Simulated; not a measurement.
# What HF and r²SCAN cost for C3H2Be

C3H2Be has 6 atoms, and is taken here as neutral and with spin multiplicity 3, which need not be its ground state. A run at the r²SCAN-D4/def2-SVP level (61 basis functions) needed 4.8 s, on 1 thread of an Intel Xeon at 2.5 GHz (Skylake/Cascade Lake). Every run below took under ten seconds.

Neighbour distances: C–C 1.27 to 1.34 Å, Be–C 1.69 to 1.97 Å, C–H 1.07 Å, Be–H 1.27 Å. Single points, computed with an electronic-structure code. Settings: unrestricted. Each run used 1 thread of an Intel Xeon at 2.5 GHz (Skylake/Cascade Lake).

| Method | Basis | Energy (hartree) | Wall time | Notes |
| --- | --- | --- | --- | --- |
| r²SCAN-D4 | def2-SVP (61 functions) | −129.84323 | 4.8 s | no search from other starts |
| HF | STO-3G (22 functions) | −127.59663 | 1.4 s |  |

No ratio is drawn from the two times, since the runs differ in settings. ⟨S²⟩ of the unrestricted determinant reaches 2.70, against 2.00 for a pure spin state.

The r²SCAN-D4/def2-SVP run was launched with `dft run input.yaml --threads 1 --pin off --max-ram 2610MiB --events-out events.jsonl --progress --plain --runs-dir runs`.

Each time is the wall time of a single run on a host shared with other jobs, which makes it rough. The times of the program are those of a development build of December 2026. Unless noted, its times include a search for a lower state from other starts. Results belong to these settings; their convergence is not shown here.
